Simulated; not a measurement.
# BGeH4OF2 at 2 levels of theory: results, times and hardware

BGeH4OF2 has 9 atoms, and is taken here with a charge of +1 and with spin multiplicity 1. A run at the r²SCAN-D4/def2-SVP level (108 basis functions) needed 2.7 s, on 2 threads of an Intel Xeon Platinum 8259CL (Cascade Lake). Every run below took under ten seconds.

Neighbour distances include: Ge–F 1.75 Å, B–F 1.35 Å, B–O 1.34 Å, O–H 0.96 Å. No bond of normal length joins BH2OF, GeF, H and H, which come within 0.83 Å. Single points, run with an electronic-structure code. Each one ran with 2 threads of an Intel Xeon Platinum 8259CL (Cascade Lake).

| Method | Basis | Energy (hartree) | HOMO–LUMO gap (eV) | Wall time | Notes |
| --- | --- | --- | --- | --- | --- |
| r²SCAN-D4 | def2-SVP (108 functions) | −2378.35270 | 5.07 | 2.7 s | no search from other starts |
| HF | STO-3G (42 functions) | −2348.24381 | – | 0.46 s |  |

No ratio is drawn from the two times, since the runs differ in settings.

The r²SCAN-D4/def2-SVP run was launched with `dft run input.yaml --threads 2 --pin off --max-ram 4350MiB --events-out events.jsonl --progress --plain --runs-dir runs`.

Each time is the wall time of a single run on a host shared with other jobs, which makes it rough. The times of the program are those of a development build of December 2026. Unless noted, its times include a search for a lower state from other starts. Results belong to these settings; their convergence is not shown here.
